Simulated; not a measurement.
What BLYP and CCSD(T) cost for C2H9GaN2

C2H9GaN2 has 14 atoms, and is taken here as neutral and with spin multiplicity 1. A run at the CCSD(T)/def2-SVP level (133 basis functions) took 6.0 s, on 4 threads of an AMD EPYC 9R45 (Zen 5). Every run below took under ten seconds.

Neighbour distances include: Ga–N 2.15 Å, Ga–C 1.98 Å, C–N 1.45 to 1.50 Å, C–C 1.51 Å. Single points, computed with an electronic-structure code. Hardware for each run: 4 threads of an AMD EPYC 9R45 (Zen 5).

Method     Basis                       Energy (hartree)  Correlation energy (hartree)  HOMO–LUMO gap (eV)  Dipole (D)  Wall time  Notes
BLYP-D4    def2-TZVPP (298 functions)  −2116.03197       –                             4.27                –           1.1 s
revPBE-D4  def2-TZVPP (298 functions)  −2115.86325       –                             4.37                –           1.1 s
B97M-V     def2-TZVPP (298 functions)  −2115.64795       –                             4.69                –           4.0 s
r²SCAN-D4  def2-TZVPP (298 functions)  −2115.91157       –                             4.90                2.71        2.3 s      also forces
BHLYP-D4   def2-TZVPP (298 functions)  −2115.89573       –                             8.02                –           1.6 s
HSE06-D4   def2-TZVPP (298 functions)  −2115.54885       –                             5.49                –           1.9 s
PBE0-D4    def2-TZVPP (298 functions)  −2115.56111       –                             6.26                –           1.8 s
B2PLYP     def2-TZVPP (298 functions)  −2115.49877       –                             –                   –           3.2 s      13 frozen orbitals
MP2        def2-TZVPP (298 functions)  −2114.17903       −1.02123                      –                   –           2.3 s      13 frozen orbitals
RPA@PBE    def2-TZVPP (298 functions)  −2114.73803       −1.65165                      –                   –           3.0 s      13 frozen orbitals
CCSD(T)    def2-SVP (133 functions)    −2113.61822       −0.92520                      –                   –           6.0 s      13 frozen orbitals

With matching settings and hardware, B2PLYP/def2-TZVPP took about 2.8 times as long as BLYP-D4/def2-TZVPP, MP2/def2-TZVPP about 2.0 times and RPA@PBE/def2-TZVPP about 2.6 times. No ratio to BLYP-D4/def2-TZVPP is drawn for r²SCAN-D4/def2-TZVPP or CCSD(T)/def2-SVP, since the runs differ in settings.

The CCSD(T)/def2-SVP run was launched with:
    dft run in.yaml --threads 4 --pin off --events-out ev --progress --plain --max-ram 10444MiB

Each time is the wall time of a single run on a shared host, where other jobs can slow it. The times of the program are those of a development build of December 2026. Unless noted, its times include a search for a lower state from other starts. The results hold for the settings shown, and need not be converged.
